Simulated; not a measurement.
# The cost of calculations on C4H9BO

C4H9BO (SMILES BC1CCC1O) has 15 atoms, and is taken here as neutral and with spin multiplicity 1. A run at the CCSD(T)/def2-SVP level (129 basis functions) took 35 s, on 2 threads of an Intel Xeon at 2.7 GHz. Every run below took under a minute.

Neighbour distances include: C–O 1.39 Å, C–C 1.54 to 1.63 Å, B–C 1.53 Å, O–H 0.97 Å. Single points, run with an electronic-structure code. Each run used 2 threads of an Intel Xeon at 2.7 GHz.

| Method | Basis | Energy (hartree) | Correlation energy (hartree) | Wall time | Notes |
| --- | --- | --- | --- | --- | --- |
| MP2 | def2-TZVPP (312 functions) | −257.31398 | −1.02269 | 15 s | 6 frozen orbitals |
| CCSD(T) | def2-SVP (129 functions) | −256.92335 | −0.92092 | 35 s | 6 frozen orbitals |

No ratio is drawn from the two times, since the runs differ in settings.

Another geometry was used too. Neighbour distances include: C–O 1.40 Å, C–C 1.53 to 1.57 Å, B–C 1.56 Å, O–H 0.96 Å. Single point, computed with an electronic-structure code. Settings: def2-SVP (129 functions); no search from other starts. r²SCAN-D4 took 2.1 s on 2 threads of an Intel Xeon at 2.7 GHz. Result: energy −257.50290 hartree, HOMO–LUMO gap 4.22 eV.

The CCSD(T)/def2-SVP run was launched with `dft run input.yaml --threads 2 --pin off --max-ram 5220MiB --events-out events.jsonl --progress --plain --runs-dir runs`.

Times are wall-clock times, each measured once on a host shared with other jobs, which makes it rough. The times of the program are those of a development build of December 2026. Unless noted, its times include a search for a lower state from other starts. The results hold for the settings shown, and need not be converged.
